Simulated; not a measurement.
# How long does r²SCAN take for PtCd?

The system is a crystal of composition PtCd. A relaxation of cell and atoms at the r²SCAN level (2 atoms, 6×6×6 k mesh) needed 12 s, on 1 thread of an Arm Neoverse V1.

Starting cell: 2 atoms, space group Fm-3m, edges of 3.657 Å, angles of 60°, 17.29 Å³ per atom. Relaxations of cell and atoms, computed with an electronic-structure code. Settings: a 6×6×6 k mesh; no spin polarisation.

| Method | Basis | Relaxed volume (Å³/atom) | Gap (eV) | Wall time | Hardware |
| --- | --- | --- | --- | --- | --- |
| PBE | PAW, 420 eV | 20.41 | none | 4.1 s | 1 thread, Arm Neoverse V2 |
| r²SCAN | PAW, 500 eV | 19.82 | none | 12 s | 1 thread, Arm Neoverse V1 |

No cost ratio is given, since the runs differ in hardware and settings.

The r²SCAN run was launched with `dft run input.yaml --threads 1 --pin off --max-ram 3072MiB --backend cpu --events-out ev --progress --plain --runs-dir out`.

Times are wall-clock times, each measured once on a host shared with other jobs, which makes it rough. The times of the program are those of a development build of December 2026. Results belong to these settings; their convergence is not shown here.
